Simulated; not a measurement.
# How long does r²SCAN take for LuOI?

The system is a crystal of composition LuOI. A relaxation of cell and atoms at the r²SCAN+rVV10 level (6 atoms, 6×6×4 k mesh) took 3.3 min, on 2 threads of an AMD EPYC (Zen 3).

Starting cell: 6 atoms, space group P6_3/mmc, edges of 4.469, 4.469 and 6.519 Å, angles of 90°, 90° and 120°, 18.79 Å³ per atom. Relaxation of cell and atoms, computed with an electronic-structure code. Settings: plane waves to 500 eV with PAW; a 6×6×4 k mesh; no spin polarisation. r²SCAN+rVV10 took 3.3 min on 2 threads of an AMD EPYC (Zen 3). Result: relaxed volume 19.12 Å³/atom, no gap.

Starting cell: 6 atoms, space group P6_3/mmc, edges of 3.967, 3.967 and 10.104 Å, angles of 90°, 90° and 120°, 22.95 Å³ per atom. Relaxation of cell and atoms, run with an electronic-structure code. Settings: plane waves to 420 eV with PAW; a 6×6×2 k mesh; no spin polarisation. PBEsol took 2.1 min on 2 threads of an AMD EPYC (Zen 3). Result: relaxed volume 18.79 Å³/atom, no gap.

The r²SCAN+rVV10 run was launched with `dft run input.yaml --threads 2 --pin off --max-ram 2211MiB --backend cpu --events-out ev --progress --plain --runs-dir out`.

Times are wall-clock times, each measured once on a host shared with other jobs, which makes it rough. The program was a development build of December 2026, and later builds may differ in speed. The results hold for the settings shown, and need not be converged.
